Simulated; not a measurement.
CH5InSi2 at 2 levels of theory: results, times and hardware

CH5InSi2 has 9 atoms, and is taken here as neutral and with spin multiplicity 1. A run at the r²SCAN-D4/def2-SVP level (101 basis functions) finished in 1.8 s, on 2 threads of an Intel Xeon Platinum 8375C (Ice Lake). Every run below took under ten seconds.

Neighbour distances include: In–Si 3.01 Å, Si–Si 2.34 Å, Si–C 1.77 Å, In–H 2.14 Å. Single points, run with an electronic-structure code. Hardware for each run: 2 threads of an Intel Xeon Platinum 8375C (Ice Lake).

Method     Basis                     Energy (hartree)  HOMO–LUMO gap (eV)  Wall time  Notes
r²SCAN-D4  def2-SVP (101 functions)  −809.86175        1.88                1.8 s      no search from other starts; core potential
HF         STO-3G (55 functions)     −6294.09684       –                   0.68 s

No ratio is drawn from the two times, since the runs differ in settings.

The r²SCAN-D4/def2-SVP run was launched with:
    dft run input.yaml --threads 2 --pin off --max-ram 4350MiB --events-out events.jsonl --progress --plain --runs-dir runs

Each time is the wall time of a single run on a shared host, where other jobs can slow it. The times of the program are those of a development build of December 2026. Unless noted, its times include a search for a lower state from other starts. Results belong to these settings; their convergence is not shown here.
